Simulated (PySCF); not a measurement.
# What OLYP and PBE0 cost for C2H8ClPSi

C2H8ClPSi (SMILES C[SiH](P)CCl) has 13 atoms, and is taken here as neutral and with spin multiplicity 1. An NMR calculation at the PBE0/pcSseg-1 level (146 basis functions) took 15 s in PySCF, on 1 thread of an Intel Xeon Platinum 8375C (Ice Lake). Every run below took under a minute.

Neighbour distances include: Si–P 2.24 Å, C–Cl 1.78 Å, Si–C 1.90 to 1.93 Å, P–H 1.39 Å. NMR calculations, computed with PySCF 2.14.0 (with in-house routines). Settings: density fitting.
- OLYP (ANO-RCC-VDZP, 122 functions; continuum solvent, tetrahydrofuran): 12 s on 1 thread of an AMD EPYC 9R45 (Zen 5); mean C shielding 169.8 ppm, mean H shielding 29.84 ppm, HOMO–LUMO gap 5.26 eV
- PBE0 (pcSseg-1, 146 functions; also field gradients): 15 s on 1 thread of an Intel Xeon Platinum 8375C (Ice Lake); mean C shielding 171.8 ppm, mean H shielding 29.98 ppm, HOMO–LUMO gap 7.32 eV
- ωB97X-D (6-31G, 73 functions): 7.1 s on 1 thread of an Intel Xeon Platinum 8375C (Ice Lake); mean C shielding 188.8 ppm, mean H shielding 31.66 ppm, HOMO–LUMO gap 10.77 eV

No ratio to OLYP/ANO-RCC-VDZP is drawn for PBE0/pcSseg-1 or ωB97X-D/6-31G, since the runs differ in hardware and settings.

Times are wall-clock times, each measured once on a host shared with other jobs, which makes it rough. Results belong to these settings; their convergence is not shown here.
